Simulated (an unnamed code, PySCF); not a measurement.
# AlSiH7O7 at 11 levels of theory: results, times and hardware

AlSiH7O7 has 16 atoms, and is taken here as neutral and with spin multiplicity 1.

Neighbour distances: Si–O 1.63 to 1.68 Å, Al–O 1.70 to 1.86 Å, O–H 0.96 to 1.20 Å. The geometry comes from a search for a transition state. Single points, run with the unnamed code. Each one ran with 8 threads of an Arm Neoverse V1.

| Method | Basis | Energy (hartree) | Dipole (D) | Wall time | Notes |
| --- | --- | --- | --- | --- | --- |
| LDA | def2-TZVPP | −1057.44601 | 1.31 | 2.4 s | also forces |
| PBE-D4 | def2-TZVPP | −1062.56817 | 1.26 | 3.5 s | also forces |
| B97M-V | def2-TZVPP | −1063.10062 | 1.25 | 13 s | also forces |
| r²SCAN-D4 | def2-TZVPP | −1063.10897 | 1.28 | 6.2 s | also forces |
| B3LYP-D4 | def2-TZVPP | −1063.46706 | 1.28 | 8.3 s | also forces |
| PBE0-D4 | def2-TZVPP | −1062.61335 | 1.28 | 8.0 s | also forces |
| ωB97M-V | def2-TZVPP | −1063.22559 | 1.27 | 17 s | also forces |
| PBE-QIDH | def2-TZVPP | −1062.37566 | – | 11 s |  |
| MP2 | def2-TZVPP | −1061.56654 | – | 7.6 s |  |
| CCSD(T) | def2-SVP (152 functions) | −1060.32718 | – | 45 s |  |

At the same numerical settings on the same kind of machine, r²SCAN-D4/def2-TZVPP took about 1.8 times as long as PBE-D4/def2-TZVPP, and ωB97M-V/def2-TZVPP about 4.9 times. No ratio to PBE-D4/def2-TZVPP is drawn for PBE-QIDH/def2-TZVPP, MP2/def2-TZVPP or CCSD(T)/def2-SVP, since the runs differ in settings.

Another geometry was used too. Neighbour distances: Si–O 1.59 to 1.74 Å, Al–O 1.72 to 1.93 Å, O–H 0.96 to 1.12 Å. The geometry comes from a search for a transition state. Single points, computed with PySCF 2.14.0. Settings: density fitting. Each one ran with 4 threads of an AMD EPYC 7R43 (Zen 3).

| Method | Basis | Energy (hartree) | Correlation energy (hartree) | HOMO–LUMO gap (eV) | Dipole (D) | Notes |
| --- | --- | --- | --- | --- | --- | --- |
| PBE-D4 | def2-TZVPP (399 functions) | −1062.55531 | – | 5.62 | 1.18 |  |
| r²SCAN-D4 | def2-TZVPP (399 functions) | −1063.09650 | – | 6.57 | 1.21 |  |
| ωB97M-V | def2-TZVPP (399 functions) | −1063.21392 | – | 12.22 | 1.21 |  |
| B2PLYP | def2-TZVPP (399 functions) | −1062.82960 | – | – | – | 17 frozen orbitals |
| MP2 | def2-TZVPP (399 functions) | −1061.55366 | −1.90540 | – | – | 17 frozen orbitals |
| CCSD(T) | def2-SVP (169 functions) | −1060.31554 | −1.54946 | – | – | 17 frozen orbitals |

The CCSD(T)/def2-SVP (PySCF) run was launched with `python input.py`.

Times are wall-clock times, each measured once on a host shared with other jobs, which makes it rough. The times of the unnamed code are those of a development build of December 2026. Unless noted, its times include a search for a lower state from other starts. Results belong to these settings; their convergence is not shown here.
